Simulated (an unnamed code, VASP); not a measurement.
# What PBE and r²SCAN0 cost for EuSe

The system is a crystal of composition EuSe. A run at the r²SCAN0 level (2 atoms, 4×4×4 k mesh) needed 21 s in the unnamed code, on 4 threads of an Arm Neoverse V2, building on an earlier run.

Cell: 2 atoms, space group Fm-3m, edges of 4.369 Å, angles of 60°, 29.48 Å³ per atom. Single points with forces and stress, computed with the unnamed code. Settings: spin-polarised.

| Method | Basis | k mesh | Gap (eV) | Pressure (GPa) | Net moment (μB) | Wall time | Hardware | Notes |
| --- | --- | --- | --- | --- | --- | --- | --- | --- |
| PBE | PAW, 420 eV | 8×8×8 | none | −1.4 | 6.99 | 3.5 s | 2 threads, Arm Neoverse V2 |  |
| r²SCAN+U | PAW, 500 eV | 5×5×5 | 0.80 | 0.5 | 7.00 | 2.5 s | 2 threads, AMD EPYC 9R45 (Zen 5) | U = 4 eV on Eu; also populations |
| r²SCAN0 | PAW, 500 eV | 4×4×4 | 1.84 | 0.9 | 7.00 | 21 s | 4 threads, Arm Neoverse V2 | started from an earlier run; also DOS and populations |

No ratio to PBE is drawn for r²SCAN+U or r²SCAN0, since the runs differ in hardware and settings.

The cell is the same as above. Single points with populations, run with VASP 6.6.1. Settings: spin-polarised.

| Method | Basis | k mesh | Gap (eV) | Pressure (GPa) | Net moment (μB) | Notes |
| --- | --- | --- | --- | --- | --- | --- |
| PBE | PAW (Eu, Se), 600 eV | 4×4×4 | none | −1.6 | 6.93 |  |
| r²SCAN+U | PAW (Eu, Se), 800 eV | 5×5×5 | 0.47 | 0.6 | 7.00 | U = 4 eV on Eu; also fields on a grid |
| r²SCANh | PAW (Eu, Se), 800 eV | 4×4×4 | none | −0.9 | 7.00 |  |

Starting cell: 2 atoms, edges of 4.378 Å, angles of 60°, 29.66 Å³ per atom. Relaxation of cell and atoms, computed with the unnamed code. Further output: fields on a grid and field gradients. Settings: plane waves to 500 eV with PAW; a 6×6×6 k mesh; spin-polarised. r²SCAN took 5.8 min on 1 thread of an Intel Xeon Platinum 8375C (Ice Lake). Result: relaxed volume 28.66 Å³/atom, no gap, net moment 7.00 μB.

The r²SCAN0 run was launched with `dft run input.yaml --threads 4 --pin off --max-ram 6144MiB --backend cpu --events-out ev --progress --plain --runs-dir out`.

Times are wall-clock times, each measured once on a host shared with other jobs, which makes it rough. The unnamed code was a development build of December 2026, and later builds may differ in speed. With spin, its times can include a search for a lower state. Gaps are read on the k mesh, which can miss the band edges. Results belong to these settings; their convergence is not shown here.
